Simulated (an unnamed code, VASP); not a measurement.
# What PBE and HSE06 cost for B4SbP3

The system is a crystal of composition B4SbP3. A run at the HSE06 level (8 atoms, 4×4×4 k mesh) needed 2.3 min in the unnamed code, on 4 threads of an Arm Neoverse N1.

Cell: 8 atoms, space group I-42m, edges of 5.758 Å, angles of 131.7°, 131.7° and 70.7°, 13.03 Å³ per atom. Single points with forces, stress and bands on a path, run with the unnamed code. Settings: no spin polarisation. Each one ran with 4 threads of an Arm Neoverse N1.
- PBE (plane waves to 420 eV with PAW; 8×8×8 mesh): 15 s; gap 1.02 eV, pressure 1.3 GPa, largest force 0.084 eV/Å
- r²SCAN (plane waves to 500 eV with PAW; 8×8×8 mesh; also fields on a grid): 22 s; gap 1.16 eV, pressure 0.0 GPa, largest force 0.004 eV/Å
- HSE06 (plane waves to 420 eV with PAW; 4×4×4 mesh): 2.3 min; gap 1.69 eV, pressure −1.5 GPa, largest force 0.033 eV/Å
- PBE0 (plane waves to 420 eV with PAW; 4×4×4 mesh): 2.4 min; gap 2.36 eV, pressure −1.6 GPa, largest force 0.043 eV/Å

No ratio to PBE is drawn for r²SCAN, HSE06 or PBE0, since the runs differ in settings.

Starting cell: 8 atoms, space group I-42m, edges of 5.774 Å, angles of 131.7°, 131.7° and 70.7°, 13.14 Å³ per atom. Relaxation of cell and atoms, run with VASP 6.6.1. Settings: plane waves to 550 eV with PAW (B, P, Sb); an 8×8×8 k mesh; no spin polarisation. r²SCAN result: relaxed volume 13.02 Å³/atom, gap 1.18 eV.

The HSE06 run was launched with `dft run input.yaml --threads 4 --pin off --max-ram 6451MiB --backend cpu --events-out ev --progress --plain --runs-dir out`.

Each time is the wall time of a single run on a shared host, where other jobs can slow it. The times of the unnamed code are those of a development build of December 2026. Gaps are read on the k mesh, which can miss the band edges. The results hold for the settings shown, and need not be converged.
